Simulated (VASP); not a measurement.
# What PBEsol and HSE06 cost for Ga4Al5P9

The system is an interface cell of composition Ga4Al5P9. A run at the HSE06 level (18 atoms, 4×4×1 k mesh) finished in 7.7 min in VASP, with 4 MPI ranks on an Intel Xeon 6975P-C (Granite Rapids). Every run below took under ten minutes.

Cell: 18 atoms, edges of 3.846, 3.846 and 28.392 Å, angles of 90°, 90° and 120°. Single points with forces and stress, computed with VASP 6.6.1. Settings: plane waves to 400 eV with PAW (Al, Ga_d, P); no spin polarisation.
- PBEsol (6×6×1 mesh; also fields on a grid): 3.9 min with 1 MPI rank on an Intel Xeon (Emerald Rapids); gap 1.19 eV, largest force 0.015 eV/Å
- HSE06 (4×4×1 mesh; PRECFOCK = Fast): 7.7 min with 4 MPI ranks on an Intel Xeon 6975P-C (Granite Rapids); gap 2.00 eV, largest force 0.086 eV/Å

No ratio is drawn from the two times, since the runs differ in hardware and settings. The time of HSE06 includes a first step with PBE, which took 20 s.

Each step of the HSE06 run was launched with `mpirun -np 4 vasp_std > vasp.out`.

Each time is the wall time of a single run on a host shared with other jobs, which makes it rough. Gaps lie between the cell's highest filled and lowest empty level on the k mesh. The results hold for the settings shown, and need not be converged.
